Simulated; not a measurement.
What HF and r²SCAN cost for BNS

BNS (SMILES B#S#N) has 3 atoms, and is taken here as neutral and with spin multiplicity 1. A run at the r²SCAN-D4/def2-SVP level (46 basis functions) needed 1.2 s, on 1 thread of an Arm Neoverse V1. Every run below took under ten seconds.

Neighbour distances: N–S 1.52 Å, B–S 1.68 Å. Single points, computed with an electronic-structure code. Each one ran with 1 thread of an Arm Neoverse V1.

Method     Basis                    Energy (hartree)  Wall time  Notes
r²SCAN-D4  def2-SVP (46 functions)  −477.25601        1.2 s      no search from other starts
HF         STO-3G (19 functions)    −470.97674        0.12 s

No ratio is drawn from the two times, since the runs differ in settings.

The r²SCAN-D4/def2-SVP run was launched with:
    dft run input.yaml --threads 1 --pin off --max-ram 2610MiB --events-out events.jsonl --progress --plain --runs-dir runs

Each time is the wall time of a single run on a shared host, where other jobs can slow it. The program was a development build of December 2026, and later builds may differ in speed. Unless noted, its times include a search for a lower state from other starts. The results hold for the settings shown, and need not be converged.
